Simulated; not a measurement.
C3H6BN: results and run times by method

C3H6BN (SMILES CC#CBN) has 11 atoms, and is taken here as neutral and with spin multiplicity 1. A run at the CCSD(T)/def2-SVP level (100 basis functions) needed 9.0 s, on 2 threads of an Intel Xeon at 2.7 GHz. Every run below took under ten seconds.

Neighbour distances include: C–C 1.22 to 1.46 Å, B–N 1.40 Å, B–C 1.53 Å, N–H 1.01 Å. Single points, run with an electronic-structure code. Each one ran with 2 threads of an Intel Xeon at 2.7 GHz.

Method   Basis                       Energy (hartree)  Correlation energy (hartree)  Wall time  Notes
MP2      def2-TZVPP (239 functions)  −197.09705        −0.78577                      6.9 s      5 frozen orbitals
CCSD(T)  def2-SVP (100 functions)    −196.80441        −0.71362                      9.0 s      5 frozen orbitals

No ratio is drawn from the two times, since the runs differ in settings.

Another geometry was used too. Neighbour distances include: C–C 1.21 to 1.45 Å, B–N 1.39 Å, B–C 1.52 Å, N–H 1.01 Å. Single point, computed with an electronic-structure code. Settings: def2-SVP (100 functions); no search from other starts. r²SCAN-D4 took 2.2 s on 2 threads of an Intel Xeon at 2.7 GHz. Result: energy −197.25584 hartree.

The CCSD(T)/def2-SVP run was launched with:
    dft run input.yaml --threads 2 --pin off --max-ram 4350MiB --events-out events.jsonl --progress --plain --runs-dir runs

Times are wall-clock times, each measured once on a shared host, where other jobs can slow it. The program was a development build of December 2026, and later builds may differ in speed. Unless noted, its times include a search for a lower state from other starts. Results belong to these settings; their convergence is not shown here.
